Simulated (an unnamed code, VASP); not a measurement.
# Li32S5O11 at 2 levels of theory: results, times and hardware

The system is a periodic cell of composition Li32S5O11. A run at the HSE06 level (96 atoms, 1×1×1 k mesh) took 13 min in VASP, on one NVIDIA H100 GPU and 4 MPI ranks on an AMD EPYC 7R13 (Zen 3).

Cell: 96 atoms, space group P1, edges of 9.940 Å, angles of 90°, 10.23 Å³ per atom. Single point with forces and stress, computed with VASP 6.6.1. Settings: plane waves to 650 eV with PAW (Li_sv, O, S); a 1×1×1 k mesh; no spin polarisation. HSE06 (PRECFOCK = Fast) took 13 min on one NVIDIA H100 GPU and 4 MPI ranks on an AMD EPYC 7R13 (Zen 3). Result: gap 4.72 eV, pressure −0.5 GPa, largest force 0.063 eV/Å.

The time of HSE06 includes a first step with PBE, which took 3.7 min. A busy host probably lengthened the run of HSE06.

Starting cell: 96 atoms, space group P1, edges of 9.828 Å, angles of 90°, 9.89 Å³ per atom. Relaxation of the atoms and part of the cell, run with the unnamed code. Further output: populations. Settings: plane waves to 420 eV with PAW; a 1×1×1 shifted k mesh; no spin polarisation; symmetry off; PBEsol. Result: relaxed volume 10.23 Å³/atom, gap 3.84 eV.

Each step of the HSE06 run was launched with `mpirun -np 4 vasp_gam > vasp.out`.

Each time is the wall time of a single run on a shared host, where other jobs can slow it. Other jobs may have used the GPU too. Gaps are read on the k mesh, which can miss the band edges. The results hold for the settings shown, and need not be converged.
